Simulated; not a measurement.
# The cost of calculations on C2H6MoO2

C2H6MoO2 has 11 atoms, and is taken here with a charge of +1 and with spin multiplicity 2. A run at the PBE0-D4/def2-TZVP level (200 basis functions) finished in 13 s, on 4 threads of an Arm Neoverse V2, building on an earlier run.

Neighbour distances: Mo–O 1.69 Å, Mo–C 2.10 Å, C–H 1.10 to 1.11 Å. Single points, computed with an electronic-structure code. Settings: def2-TZVP (200 functions); unrestricted; no search from other starts; core potential; started from an earlier run. Each run used 4 threads of an Arm Neoverse V2.

| Method | Energy (hartree) | Wall time |
| --- | --- | --- |
| PBE-D4 | −298.08749 | 4.1 s |
| r²SCAN-D4 | −298.22006 | 10 s |
| PBE0-D4 | −298.00403 | 13 s |

No ratio to PBE-D4 is drawn for r²SCAN-D4 or PBE0-D4, because of a start from an earlier run.

The PBE0-D4 run was launched with `dft run in.yaml --threads 4 --pin off --events-out ev --progress --plain --max-ram 3916MiB`.

Times are wall-clock times, each measured once on a host shared with other jobs, which makes it rough. The times of the program are those of a development build of December 2026. Results belong to these settings; their convergence is not shown here.
